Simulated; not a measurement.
What LDA and CCSD(T) cost for CH7SSbSi

CH7SSbSi (SMILES C[SiH2][SbH][SH]) has 11 atoms, and is taken here as neutral and with spin multiplicity 1. A run at the CCSD(T)/def2-TZVPP level (263 basis functions) took 57 s, on 4 threads of an Intel Xeon 6975P-C (Granite Rapids). Every run below took under a minute.

Neighbour distances include: Sb–S 2.44 Å, Si–Sb 2.58 Å, Si–C 1.87 Å, Sb–H 1.71 Å. Single points, run with an electronic-structure code. Settings: core potential. Each run used 4 threads of an Intel Xeon 6975P-C (Granite Rapids).

Method      Basis                       Energy (hartree)  Correlation energy (hartree)  HOMO–LUMO gap (eV)  Dipole (D)  Wall time  Notes
LDA         def2-TZVPP (263 functions)  −967.01021        –                             3.73                –           1.1 s
BLYP-D4     def2-TZVPP (263 functions)  −970.25851        –                             3.77                –           1.8 s
B97M-V      def2-TZVPP (263 functions)  −970.15201        –                             4.34                –           4.8 s
r²SCAN-D4   def2-TZVPP (263 functions)  −970.34283        –                             4.26                1.75        3.6 s      also forces
HSE06-D4    def2-TZVPP (263 functions)  −970.00978        –                             4.94                –           2.7 s
PBE0-D4     def2-TZVPP (263 functions)  −970.02905        –                             5.69                –           2.3 s
r²SCANh-D4  def2-TZVPP (263 functions)  −970.32594        –                             4.94                –           3.2 s
PBE-QIDH    def2-TZVPP (263 functions)  −969.64289        –                             –                   –           4.6 s      15 frozen orbitals
MP2         def2-QZVPP (489 functions)  −968.87746        −1.11556                      –                   –           15 s       15 frozen orbitals
RPA@PBE     def2-TZVPP (263 functions)  −969.04553        −1.36607                      –                   –           3.7 s      15 frozen orbitals
CCSD(T)     def2-TZVPP (263 functions)  −968.65530        −0.91767                      –                   –           57 s       15 frozen orbitals

With matching settings and hardware, PBE-QIDH/def2-TZVPP took about 4.0 times as long as LDA/def2-TZVPP, RPA@PBE/def2-TZVPP about 3.2 times and CCSD(T)/def2-TZVPP about 50 times. No ratio to LDA/def2-TZVPP is drawn for r²SCAN-D4/def2-TZVPP or MP2/def2-QZVPP, since the runs differ in settings.

Times are wall-clock times, each measured once on a shared host, where other jobs can slow it. The times of the program are those of a development build of December 2026. Unless noted, its times include a search for a lower state from other starts. Results belong to these settings; their convergence is not shown here.
